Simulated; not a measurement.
# What r²SCAN and CCSD(T) cost for C4H7F3O

C4H7F3O (SMILES CC(CO)C(F)(F)F) has 15 atoms, and is taken here as neutral and with spin multiplicity 1. A run at the CCSD(T)/def2-SVP level (147 basis functions) needed 2.7 min, on 2 threads of an Intel Xeon at 2.5 GHz (Skylake/Cascade Lake). Every run below took under five minutes.

Neighbour distances include: C–F 1.33 to 1.35 Å, C–O 1.39 Å, C–C 1.51 to 1.53 Å, O–H 0.96 Å. Single points, computed with an electronic-structure code. Each run used 2 threads of an Intel Xeon at 2.5 GHz (Skylake/Cascade Lake).

| Method | Basis | Energy (hartree) | Correlation energy (hartree) | Wall time | Notes |
| --- | --- | --- | --- | --- | --- |
| MP2 | def2-TZVPP (346 functions) | −530.62865 | −1.66106 | 46 s | 8 frozen orbitals |
| CCSD(T) | def2-SVP (147 functions) | −529.70740 | −1.37761 | 2.7 min | 8 frozen orbitals |

No ratio is drawn from the two times, since the runs differ in settings.

Another geometry was used too. Neighbour distances include: C–F 1.34 Å, C–O 1.41 Å, C–C 1.52 to 1.53 Å, O–H 0.96 Å. Single point, computed with an electronic-structure code. Settings: def2-SVP (147 functions); no search from other starts. r²SCAN-D4 took 2.1 s on 4 threads of an Arm Neoverse V1. Result: energy −530.74831 hartree.

The CCSD(T)/def2-SVP run was launched with `dft run input.yaml --threads 2 --pin off --max-ram 5220MiB --events-out events.jsonl --progress --plain --runs-dir runs`.

Each time is the wall time of a single run on a shared host, where other jobs can slow it. The times of the program are those of a development build of December 2026. Unless noted, its times include a search for a lower state from other starts. The results hold for the settings shown, and need not be converged.
